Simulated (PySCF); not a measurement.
Timings for C2H7GeSi: PBE, PBE0 and more

C2H7GeSi (SMILES C=[CH][GeH2][SiH2-]) has 11 atoms, and is taken here with a charge of −1 and with spin multiplicity 1. A run at the PBE0/def2-SVP level (113 basis functions) took 93 s in PySCF, on 1 thread of an Intel Xeon at 2.5 GHz (Skylake/Cascade Lake).

Neighbour distances include: Ge–Si 2.34 Å, Ge–C 2.00 Å, C–C 1.32 Å, Ge–H 1.58 Å. Single points with forces, computed with PySCF 2.14.0. Hardware for each run: 1 thread of an Intel Xeon at 2.5 GHz (Skylake/Cascade Lake).

Method  Basis                     Energy (hartree)  HOMO–LUMO gap (eV)  Wall time  Notes
BP86    def2-SVP (113 functions)  −2446.77369       2.57                96 s
PBE     STO-3G (44 functions)     −2417.83687       2.02                34 s
r²SCAN  def2-SVP (113 functions)  −2446.39237       2.85                2.4 min
HF      def2-SVP (113 functions)  −2443.63702       9.81                38 s
B3LYP   6-31G* (98 functions)     −2446.65683       4.12                93 s       Cartesian functions
PBE0    def2-SVP (113 functions)  −2445.99145       4.33                93 s

With matching settings and hardware, r²SCAN/def2-SVP took about 1.5 times as long as BP86/def2-SVP, and PBE0/def2-SVP about as long. No ratio to BP86/def2-SVP is drawn for B3LYP/6-31G*, since the runs differ in settings. The highest filled level lies above zero in at least one run, where the extra charge is then held only by the finite basis.

The PBE0/def2-SVP run was launched with:
    OMP_NUM_THREADS=1 python input.py

Times are wall-clock times, each measured once on a shared host, where other jobs can slow it. Results belong to these settings; their convergence is not shown here.
